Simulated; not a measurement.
# How long does PBE-QIDH take for Si3O6?

Si3O6 has 9 atoms, and is taken here with a charge of −1 and with spin multiplicity 2. A run at the PBE-QIDH/def2-TZVPD level (369 basis functions) took 20 s, on 4 threads of an Intel Xeon 6975P-C (Granite Rapids), building on an earlier run.

Neighbour distances: Si–Si 2.38 Å, Si–O 1.51 to 1.68 Å. Single points, run with an electronic-structure code. Settings: def2-TZVPD (369 functions); unrestricted; no search from other starts. Each run used 4 threads of an Intel Xeon 6975P-C (Granite Rapids).
- PBE-D4 (started from an earlier run): 7.5 s; energy −1319.60224 hartree
- PBE0-D4: 13 s; energy −1319.64284 hartree
- PBE-QIDH (21 frozen orbitals; started from an earlier run): 20 s; energy −1319.31898 hartree

No ratio to PBE-D4 is drawn for PBE0-D4 or PBE-QIDH, because of different settings or a start from an earlier run. The highest filled level lies above zero in at least one run, where the extra charge is then held only by the finite basis.

The PBE-QIDH run was launched with `dft run in.yaml --threads 4 --pin off --events-out ev --progress --plain --max-ram 4787MiB`.

Times are wall-clock times, each measured once on a host shared with other jobs, which makes it rough. The program was a development build of December 2026, and later builds may differ in speed. The results hold for the settings shown, and need not be converged.
